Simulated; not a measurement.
# What PBE and CCSD(T) cost for Na5O3

Na5O3 has 8 atoms, and is taken here as neutral and with spin multiplicity 2. A run at the CCSD(T)/def2-SVP level (117 basis functions) needed 2.6 min, on 4 threads of an Arm Neoverse V1, building on an earlier run. Every run below took under five minutes.

Neighbour distances: Na–Na 2.75 to 3.95 Å, Na–O 2.06 to 2.33 Å, O–O 1.56 Å. Single points, run with an electronic-structure code. Settings: unrestricted; no search from other starts; started from an earlier run. Hardware for each run: 4 threads of an Arm Neoverse V1.

| Method | Basis | Energy (hartree) | Correlation energy (hartree) | Dipole (D) | Wall time | Notes |
| --- | --- | --- | --- | --- | --- | --- |
| PBE-D4 | def2-TZVP (253 functions) | −1036.50977 | – | 1.81 | 11 s | also forces |
| r²SCAN-D4 | def2-TZVP (253 functions) | −1037.05550 | – | – | 20 s |  |
| HF | def2-TZVP (253 functions) | −1033.97073 | – | – | 22 s |  |
| PBE0-D4 | def2-TZVP (253 functions) | −1036.54817 | – | – | 18 s |  |
| B2PLYP | def2-TZVP (253 functions) | −1036.82692 | – | – | 22 s | 8 frozen orbitals |
| MP2 | def2-TZVP (253 functions) | −1035.59338 | −1.62259 | – | 19 s | 8 frozen orbitals |
| CCSD(T) | def2-SVP (117 functions) | −1034.07526 | −0.66615 | – | 2.6 min | 8 frozen orbitals |

No ratio to PBE-D4/def2-TZVP is drawn for the higher levels, since the runs differ in settings.

The CCSD(T)/def2-SVP run was launched with `dft run in.yaml --threads 4 --pin off --events-out ev --progress --plain --max-ram 4787MiB`.

Times are wall-clock times, each measured once on a shared host, where other jobs can slow it. The program was a development build of December 2026, and later builds may differ in speed. The results hold for the settings shown, and need not be converged.
